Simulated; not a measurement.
# Timings for GaSi2NH3: HF and r²SCAN

GaSi2NH3 (SMILES [SiH3][Si][N][Ga]) has 7 atoms, and is taken here as neutral and with spin multiplicity 2. A run at the r²SCAN-D4/def2-SVP level (97 basis functions) needed 4.2 s, on 2 threads of an Intel Xeon Platinum 8259CL (Cascade Lake). Every run below took under a minute.

Neighbour distances: Ga–N 1.89 Å, Si–Si 2.30 Å, Si–N 1.62 Å, Si–H 1.47 to 1.48 Å. Single points, computed with an electronic-structure code. Settings: unrestricted. Hardware for each run: 2 threads of an Intel Xeon Platinum 8259CL (Cascade Lake).
- r²SCAN-D4 (def2-SVP, 97 functions; no search from other starts): 4.2 s; energy −2559.78592 hartree
- HF (STO-3G, 44 functions): 19 s; energy −2527.64122 hartree

No cost ratio is given, since the runs differ in settings. ⟨S²⟩ of the unrestricted determinant reaches 2.77, against 0.75 for a pure spin state.

The r²SCAN-D4/def2-SVP run was launched with `dft run input.yaml --threads 2 --pin off --max-ram 4350MiB --events-out events.jsonl --progress --plain --runs-dir runs`.

Times are wall-clock times, each measured once on a host shared with other jobs, which makes it rough. The program was a development build of December 2026, and later builds may differ in speed. Unless noted, its times include a search for a lower state from other starts. The results hold for the settings shown, and need not be converged.
